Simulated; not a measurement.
# InBH4 at 2 levels of theory: results, times and hardware

InBH4 has 6 atoms, and is taken here as neutral and with spin multiplicity 3, which need not be its ground state. A run at the PBE0/def2-TZVPD level (129 basis functions) took 93 s, on 2 threads of an Intel Xeon at 2.5 GHz (Skylake/Cascade Lake). Every run below took under five minutes.

Neighbour distances: In–B 2.38 Å, B–H 1.20 to 1.25 Å. Single point, computed with an electronic-structure code. Settings: def2-TZVPD (129 functions); unrestricted; core potential. PBE0 took 93 s on 2 threads of an Intel Xeon at 2.5 GHz (Skylake/Cascade Lake). Result: energy −217.22379 hartree.

Another geometry was used too. Neighbour distances: In–B 2.56 Å, B–H 1.18 to 1.24 Å. Single point, computed with an electronic-structure code. Settings: def2-SVP (60 functions); unrestricted; no search from other starts; core potential. r²SCAN-D4 took 12 s on 2 threads of an Intel Xeon at 2.5 GHz (Skylake/Cascade Lake). Result: energy −217.27025 hartree.

The PBE0/def2-TZVPD run was launched with `dft run input.yaml --threads 2 --pin off --max-ram 4350MiB --events-out events.jsonl --progress --plain --runs-dir runs`.

Times are wall-clock times, each measured once on a shared host, where other jobs can slow it. The program was a development build of December 2026, and later builds may differ in speed. Unless noted, its times include a search for a lower state from other starts. Results belong to these settings; their convergence is not shown here.
